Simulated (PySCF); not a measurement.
# C7H8OP2: results and run times by method

C7H8OP2 (SMILES CC(=O)c1cpc(C)pc1) has 18 atoms, and is taken here as neutral and with spin multiplicity 1. An NMR calculation at the PBE0/pcSseg-1 level (224 basis functions) finished in 42 s in PySCF, on 1 thread of an Arm Neoverse V1. Every run below took under five minutes.

Neighbour distances: C–P 1.73 to 1.75 Å, C–O 1.21 Å, C–C 1.40 to 1.52 Å, C–H 1.09 to 1.10 Å. NMR calculations, computed with PySCF 2.14.0 (with in-house routines). Settings: pcSseg-1 (224 functions); density fitting. Each one ran with 1 thread of an Arm Neoverse V1.

| Method | Mean C shielding (ppm) | Mean H shielding (ppm) | HOMO–LUMO gap (eV) | Wall time | Notes |
| --- | --- | --- | --- | --- | --- |
| KT2 | 59.2 | 26.63 | 3.00 | 66 s |  |
| PBE0 | 49.2 | 26.48 | 5.03 | 42 s | continuum solvent, benzene |

No cost ratio is given, since the runs differ in settings.

Each time is the wall time of a single run on a shared host, where other jobs can slow it. Results belong to these settings; their convergence is not shown here.
